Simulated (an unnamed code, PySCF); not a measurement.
# How long does PBE0 take for C3H9NSi2?

C3H9NSi2 (SMILES [SiH3]N([SiH3])C1=CC1) has 15 atoms, and is taken here as neutral and with spin multiplicity 1. An NMR calculation at the PBE0/pcSseg-1 level (161 basis functions) took 19 s in PySCF, on 1 thread of an Arm Neoverse V1.

Neighbour distances include: Si–N 1.75 Å, C–N 1.36 Å, C–C 1.30 to 1.51 Å, Si–H 1.46 Å. NMR calculations, run with PySCF 2.14.0 (with in-house routines). Settings: density fitting. Each run used 1 thread of an Arm Neoverse V1.
- BLYP (MINI, 47 functions; also field gradients): 7.4 s; mean C shielding 157.5 ppm, mean H shielding 27.83 ppm, HOMO–LUMO gap 5.09 eV
- KT2 (pcSseg-1, 161 functions): 26 s; mean C shielding 116.0 ppm, mean H shielding 27.34 ppm, HOMO–LUMO gap 4.02 eV
- PBE0 (pcSseg-1, 161 functions; also field gradients): 19 s; mean C shielding 113.8 ppm, mean H shielding 27.52 ppm, HOMO–LUMO gap 6.11 eV

No ratio to BLYP/MINI is drawn for PBE0/pcSseg-1, since the runs differ in settings.

Neighbour distances include: Si–N 1.75 Å, C–N 1.36 Å, C–C 1.30 to 1.51 Å, Si–H 1.46 Å. Single point, computed with the unnamed code. Settings: def2-SVP (137 functions); no search from other starts. r²SCAN-D4 result: energy −752.93174 hartree.

The r²SCAN-D4/def2-SVP run was launched with `dft run input.yaml --threads 4 --pin off --max-ram 7830MiB --events-out events.jsonl --progress --plain --runs-dir runs`.

Times are wall-clock times, each measured once on a host shared with other jobs, which makes it rough. The unnamed code was a development build of December 2026. The results hold for the settings shown, and need not be converged.
